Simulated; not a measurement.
What r²SCAN and CCSD(T) cost for CClF2Ge

CClF2Ge (SMILES F[C](F)=[Ge+][Cl]) has 5 atoms, and is taken here with a charge of +1 and with spin multiplicity 1. A run at the CCSD(T)/def2-SVP level (92 basis functions) needed 6.0 s, on 1 thread of an Intel Xeon 6975P-C (Granite Rapids). Every run below took under ten seconds.

Neighbour distances: Ge–Cl 2.14 Å, Ge–C 2.31 Å, C–F 1.26 Å. Single points, run with an electronic-structure code. Each one ran with 1 thread of an Intel Xeon 6975P-C (Granite Rapids).

Method   Basis                       Energy (hartree)  Correlation energy (hartree)  HOMO–LUMO gap (eV)  Wall time  Notes
PBE0     def2-TZVPD (217 functions)  −2774.15140       –                             5.24                8.1 s      also forces
MP2      def2-TZVPP (183 functions)  −2772.46284       −1.02359                      –                   4.2 s      17 frozen orbitals
CCSD(T)  def2-SVP (92 functions)     −2771.56466       −0.85238                      –                   6.0 s      17 frozen orbitals

No ratio to PBE0/def2-TZVPD is drawn for MP2/def2-TZVPP or CCSD(T)/def2-SVP, since the runs differ in settings.

Another geometry was used too. Neighbour distances: Ge–Cl 2.04 Å, Ge–C 2.27 Å, C–F 1.28 Å. Single point, run with an electronic-structure code. Settings: def2-SVP (92 functions); no search from other starts. r²SCAN-D4 took 1.3 s on 1 thread of an Intel Xeon 6975P-C (Granite Rapids). Result: energy −2773.93329 hartree, HOMO–LUMO gap 3.10 eV.

The CCSD(T)/def2-SVP run was launched with:
    dft run input.yaml --threads 1 --pin off --max-ram 2610MiB --events-out events.jsonl --progress --plain --runs-dir runs

Each time is the wall time of a single run on a shared host, where other jobs can slow it. The program was a development build of December 2026, and later builds may differ in speed. Unless noted, its times include a search for a lower state from other starts. The results hold for the settings shown, and need not be converged.
